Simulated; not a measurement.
The cost of calculations on RuNH3

RuNH3 has 5 atoms, and is taken here with a charge of +1 and with spin multiplicity 2. A run at the CCSDT(Q)/def2-SVP level (60 basis functions) needed 93 s, on one NVIDIA H100 GPU and 2 threads of an AMD EPYC 7R13 (Zen 3). Every run below took under five minutes.

Neighbour distances: Ru–N 2.12 Å, N–H 1.02 Å. Single points, computed with an electronic-structure code. Settings: def2-SVP (60 functions); core potential.

Method    Energy (hartree)  Correlation energy (hartree)  Wall time  Hardware                                            Notes
PBE       −151.02062        –                             33 s       1 thread, AMD EPYC 7R13 (Zen 3)                     unrestricted
r²SCAN    −151.07556        –                             74 s       1 thread, AMD EPYC 7R13 (Zen 3)                     unrestricted
HF        −150.03539        –                             10 s       1 thread, AMD EPYC 7R13 (Zen 3)                     unrestricted
B3LYP     −151.11384        –                             34 s       1 thread, AMD EPYC 7R13 (Zen 3)                     unrestricted
PBE0      −151.00283        –                             25 s       1 thread, AMD EPYC 7R13 (Zen 3)                     unrestricted
ωB97M-V   −150.96295        –                             2.1 min    1 thread, AMD EPYC 7R13 (Zen 3)                     unrestricted
B2PLYP    −150.81380        –                             54 s       1 thread, AMD EPYC 7R13 (Zen 3)                     5 frozen orbitals; unrestricted
RPA@PBE   −150.52482        −0.52160                      34 s       1 thread, AMD EPYC 7R13 (Zen 3)                     5 frozen orbitals; unrestricted
CCSD(T)   −150.35855        −0.34611                      40 s       1 thread, AMD EPYC 7R13 (Zen 3)                     5 frozen orbitals; restricted open-shell
CCSDT(Q)  −150.36117        −0.34874                      93 s       1 × NVIDIA H100 + 2 threads, AMD EPYC 7R13 (Zen 3)  5 frozen orbitals; restricted open-shell

No ratio to PBE is drawn for the higher levels, because of different hardware or settings or searches for a lower state. ⟨S²⟩ of the unrestricted determinant reaches 1.70, against 0.75 for a pure spin state. CCSDT(Q) lies 2.62 millihartree below CCSD(T).

The CCSDT(Q) run was launched with:
    dft run in.yaml --threads 2 --pin off --events-out ev --progress --plain --max-ram 24576MiB --backend cuda --devices 0, --max-vram 18GiB

Each time is the wall time of a single run on a host shared with other jobs, which makes it rough. Other jobs may have used the GPU too. The times of the program are those of a development build of December 2026. Unless noted, its times include a search for a lower state from other starts. The results hold for the settings shown, and need not be converged.
